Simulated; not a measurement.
# Ga3Al3As6 at 2 levels of theory: results, times and hardware

The system is an interface cell of composition Ga3Al3As6. A relaxation of the atoms and part of the cell at the r²SCAN level (12 atoms, 9×9×1 k mesh) needed 2.7 min, on 2 threads of an Intel Xeon Platinum 8259CL (Cascade Lake).

Starting cell: 12 atoms, edges of 4.015, 4.015 and 24.068 Å, angles of 120°, 60° and 120°. Relaxation of the atoms and part of the cell, computed with an electronic-structure code. Further output: populations. Settings: plane waves to 500 eV with PAW; a 9×9×1 k mesh; no spin polarisation. r²SCAN took 2.7 min on 2 threads of an Intel Xeon Platinum 8259CL (Cascade Lake). Result: gap 1.41 eV.

Another structure of this composition, at the start: 12 atoms, edges of 3.962, 3.962 and 16.894 Å, angles of 90°. Relaxation of the atoms and part of the cell, computed with an electronic-structure code. Further output: populations and fields on a grid. Settings: plane waves to 420 eV with PAW; a 9×9×2 k mesh; no spin polarisation. LDA took 5.0 min on 4 threads of an Arm Neoverse V1. Result: no gap.

The r²SCAN run was launched with `dft run input.yaml --threads 2 --pin off --max-ram 5120MiB --backend cpu --events-out ev --progress --plain --runs-dir out`.

Each time is the wall time of a single run on a shared host, where other jobs can slow it. The program was a development build of December 2026, and later builds may differ in speed. Gaps lie between the cell's highest filled and lowest empty level on the k mesh. Results belong to these settings; their convergence is not shown here.
